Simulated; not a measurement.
GeTe3 at 9 levels of theory: results, times and hardware

GeTe3 has 4 atoms, and is taken here with a charge of +1 and with spin multiplicity 2. A run at the CCSD(T)/def2-SVP level (110 basis functions) finished in 26 s, on 4 threads of an Arm Neoverse V2, building on an earlier run.

Neighbour distances: Te–Te 2.71 Å, Ge–Te 2.68 Å. Single points, computed with an electronic-structure code. Settings: unrestricted; no search from other starts. Each one ran with 4 threads of an Arm Neoverse V2.

Method     Basis                      Energy (hartree)  Correlation energy (hartree)  Wall time  Notes
LDA        def2-TZVP (198 functions)  −2876.62639       –                             2.4 s      core potential; started from an earlier run
PBE-D4     def2-TZVP (198 functions)  −2880.61337       –                             5.5 s      core potential; started from an earlier run; also forces
r²SCAN-D4  def2-TZVP (198 functions)  −2881.22553       –                             13 s       core potential; started from an earlier run
HF         STO-3G (99 functions)      −21693.08144      –                             4.0 s
B3LYP-D4   def2-TZVP (198 functions)  −2881.24178       –                             9.0 s      core potential; started from an earlier run
PBE0-D4    def2-TZVP (198 functions)  −2880.69900       –                             9.5 s      core potential; started from an earlier run
MP2        def2-TZVP (198 functions)  −2877.78912       −1.57122                      12 s       21 frozen orbitals; core potential; started from an earlier run
RPA@PBE    def2-TZVP (198 functions)  −2878.17709       −2.03628                      13 s       21 frozen orbitals; core potential; started from an earlier run
CCSD(T)    def2-SVP (110 functions)   −2876.49757       −0.58267                      26 s       21 frozen orbitals; core potential; started from an earlier run

No ratio to PBE-D4/def2-TZVP is drawn for the higher levels, since the runs differ in settings. ⟨S²⟩ of the unrestricted determinant reaches 0.98, against 0.75 for a pure spin state.

The CCSD(T)/def2-SVP run was launched with:
    dft run in.yaml --threads 4 --pin off --events-out ev --progress --plain --max-ram 4787MiB

Times are wall-clock times, each measured once on a host shared with other jobs, which makes it rough. The times of the program are those of a development build of December 2026. The results hold for the settings shown, and need not be converged.
